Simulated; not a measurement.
# C3H9Si at 2 levels of theory: results, times and hardware

C3H9Si has 13 atoms, and is taken here with a charge of +1 and with spin multiplicity 1. A run at the r²SCAN-D4/def2-SVP level (105 basis functions) finished in 3.6 s, on 1 thread of an AMD EPYC 7R43 (Zen 3). Every run below took under ten seconds.

Neighbour distances: C–C 1.47 to 1.55 Å, Si–H 1.46 Å, C–H 1.08 Å. No bond of normal length joins C3H6 and SiH3, which come within 2.35 Å. Single points, computed with an electronic-structure code. Each one ran with 1 thread of an AMD EPYC 7R43 (Zen 3).
- r²SCAN-D4 (def2-SVP, 105 functions; no search from other starts): 3.6 s; energy −408.59997 hartree
- HF (STO-3G, 33 functions): 0.39 s; energy −402.78980 hartree

No ratio is drawn from the two times, since the runs differ in settings.

The r²SCAN-D4/def2-SVP run was launched with `dft run input.yaml --threads 1 --pin off --max-ram 2610MiB --events-out events.jsonl --progress --plain --runs-dir runs`.

Times are wall-clock times, each measured once on a shared host, where other jobs can slow it. The times of the program are those of a development build of December 2026. Unless noted, its times include a search for a lower state from other starts. The results hold for the settings shown, and need not be converged.
